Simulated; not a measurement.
# What PBE and PBE0 cost for Sr4Te4

Sr4Te4 has 8 atoms, and is taken here as neutral and with spin multiplicity 3, which need not be its ground state. A run at the PBE0-D4/def2-SVP level (196 basis functions) finished in 73 s, on 4 threads of an Arm Neoverse V1. Every run below took under five minutes.

Neighbour distances: Sr–Te 3.04 Å. Single points, computed with an electronic-structure code. Settings: def2-SVP (196 functions); unrestricted; no search from other starts; core potential. Each one ran with 4 threads of an Arm Neoverse V1.

| Method | Energy (hartree) | Wall time | Notes |
| --- | --- | --- | --- |
| PBE-D4 | −1195.22790 | 24 s | started from an earlier run |
| r²SCAN-D4 | −1195.73523 | 2.3 min | started from an earlier run |
| PBE0-D4 | −1195.27471 | 73 s |  |

No ratio to PBE-D4 is drawn for r²SCAN-D4 or PBE0-D4, because of different settings or a start from an earlier run.

The PBE0-D4 run was launched with `dft run in.yaml --threads 4 --pin off --events-out ev --progress --plain --max-ram 4787MiB`.

Each time is the wall time of a single run on a host shared with other jobs, which makes it rough. The program was a development build of December 2026, and later builds may differ in speed. Results belong to these settings; their convergence is not shown here.
